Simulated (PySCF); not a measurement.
# NdNH3: results and run times by method

NdNH3 has 5 atoms, and is taken here with a charge of +2 and with spin multiplicity 1. A run at the ωB97X level (60 basis functions) finished in 1.9 s in PySCF, on 2 threads of an Arm Neoverse V2, building on an earlier run. Every run below took under ten seconds.

Neighbour distances: Nd–N 2.63 Å, N–H 1.03 Å. Single points with forces, run with PySCF 2.14.0. Settings: Nd lcecp-0-SVP with ECP50, N def2-SVP, H def2-SVP (60 functions); density fitting; 4 f electrons in the core, outside the multiplicity; started from an earlier run. Each one ran with 2 threads of an Arm Neoverse V2.

| Method | Energy (hartree) | HOMO–LUMO gap (eV) | Wall time |
| --- | --- | --- | --- |
| PBE | −83.67906 | 6.02 | 1.7 s |
| ωB97X | −83.74151 | 12.83 | 1.9 s |

No ratio is drawn from the two times, because of a start from an earlier run.

The ωB97X run was launched with `OMP_NUM_THREADS=2 python run.py`.

Times are wall-clock times, each measured once on a host shared with other jobs, which makes it rough. Results belong to these settings; their convergence is not shown here.
